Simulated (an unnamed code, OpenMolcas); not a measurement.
# How long does CCSD(T) take for S2F2?

S2F2 (SMILES FS(F)=S) has 4 atoms, and is taken here as neutral and with spin multiplicity 3, which need not be its ground state. A run at the CCSD(T)/def2-TZVPP level (146 basis functions) finished in 92 s in the unnamed code, on 2 threads of an Arm Neoverse V2.

Neighbour distances: S–S 1.87 Å, S–F 1.68 Å. Single points, computed with OpenMolcas 26.06. Settings: STO-3G (28 functions); unrestricted. Each run used 1 thread of an Arm Neoverse V1.

| Method | Energy (hartree) | Dipole (D) |
| --- | --- | --- |
| PBE | −983.52716 | 0.52 |
| SVWN5 | −979.98648 | 0.57 |
| r²SCAN | −984.00357 | 0.50 |
| HF | −982.15649 | 1.41 |
| B3LYP | −984.04938 | 0.56 |
| M06-2X | −984.08780 | 0.90 |
| PBE0 | −983.65915 | 0.60 |

Another geometry was used too. Neighbour distances: S–S 1.95 Å, S–F 1.60 to 1.76 Å. Single point, run with the unnamed code. Settings: def2-TZVPP (146 functions); unrestricted. CCSD(T) (12 frozen orbitals) took 92 s on 2 threads of an Arm Neoverse V2. Result: energy −994.81603 hartree, correlation energy −0.90278 hartree.

The CCSD(T)/def2-TZVPP run was launched with `dft run input.yaml --threads 2 --pin off --max-ram 4350MiB --events-out events.jsonl --progress --plain --runs-dir runs`.

Each time is the wall time of a single run on a shared host, where other jobs can slow it. The unnamed code was a development build of December 2026, and later builds may differ in speed. Unless noted, its times include a search for a lower state from other starts. Results belong to these settings; their convergence is not shown here.
